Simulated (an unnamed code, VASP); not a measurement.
# How long does r²SCAN take for H17O8F?

The system is a disordered cell of composition H17O8F. A run at the r²SCAN-D3(BJ) level (26 atoms, 1×1×1 k mesh) took 6.7 min in VASP, with 1 MPI rank on an Intel Xeon Platinum 8259CL (Cascade Lake).

Starting cell: 26 atoms, edges of 6.495 Å, angles of 90°, 10.54 Å³ per atom. Relaxation of the atoms, run with the unnamed code. Settings: plane waves to 420 eV with PAW; a 1×1×1 k mesh; no spin polarisation. PBE-D3(BJ) result: gap 4.87 eV.

Cell: 26 atoms, edges of 6.495 Å, angles of 90°, 10.54 Å³ per atom. Its atoms' positions may differ from those above. Single point with forces and stress, run with VASP 6.6.1. Settings: plane waves to 1110 eV with PAW (F_h, H_h, O_h); a 1×1×1 k mesh; no spin polarisation. r²SCAN-D3(BJ) took 6.7 min with 1 MPI rank on an Intel Xeon Platinum 8259CL (Cascade Lake). Result: pressure −0.5 GPa, largest force 2.867 eV/Å.

The forces show that the atoms are well away from equilibrium. The time of r²SCAN-D3(BJ) includes a first step with PBE, which took 2.0 min.

Each step of the r²SCAN-D3(BJ) run was launched with `mpirun -np 1 vasp_gam > vasp.out`.

Each time is the wall time of a single run on a host shared with other jobs, which makes it rough. The unnamed code was a development build of December 2026. Gaps lie between the cell's highest filled and lowest empty level on the k mesh. The 1×1×1 mesh is coarse, and a denser one would cost more. The results hold for the settings shown, and need not be converged.
